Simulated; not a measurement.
# C7H4BN: results and run times by method

C7H4BN (SMILES C#CC1=CBC(C#N)=C1) has 13 atoms, and is taken here as neutral and with spin multiplicity 1. A run at the r²SCAN-D4/def2-SVP level (146 basis functions) took 6.3 s, on 2 threads of an Intel Xeon at 2.5 GHz (Skylake/Cascade Lake). Every run below took under ten seconds.

Neighbour distances include: C–N 1.15 Å, C–C 1.20 to 1.49 Å, B–C 1.55 to 1.60 Å, C–H 1.05 to 1.08 Å. Single points, run with an electronic-structure code. Hardware for each run: 2 threads of an Intel Xeon at 2.5 GHz (Skylake/Cascade Lake).

| Method | Basis | Energy (hartree) | HOMO–LUMO gap (eV) | Wall time | Notes |
| --- | --- | --- | --- | --- | --- |
| r²SCAN-D4 | def2-SVP (146 functions) | −348.14009 | 1.62 | 6.3 s | no search from other starts |
| HF | STO-3G (49 functions) | −342.10183 | – | 1.1 s |  |

No cost ratio is given, since the runs differ in settings.

The r²SCAN-D4/def2-SVP run was launched with `dft run input.yaml --threads 2 --pin off --max-ram 5220MiB --events-out events.jsonl --progress --plain --runs-dir runs`.

Times are wall-clock times, each measured once on a host shared with other jobs, which makes it rough. The program was a development build of December 2026, and later builds may differ in speed. Unless noted, its times include a search for a lower state from other starts. The results hold for the settings shown, and need not be converged.
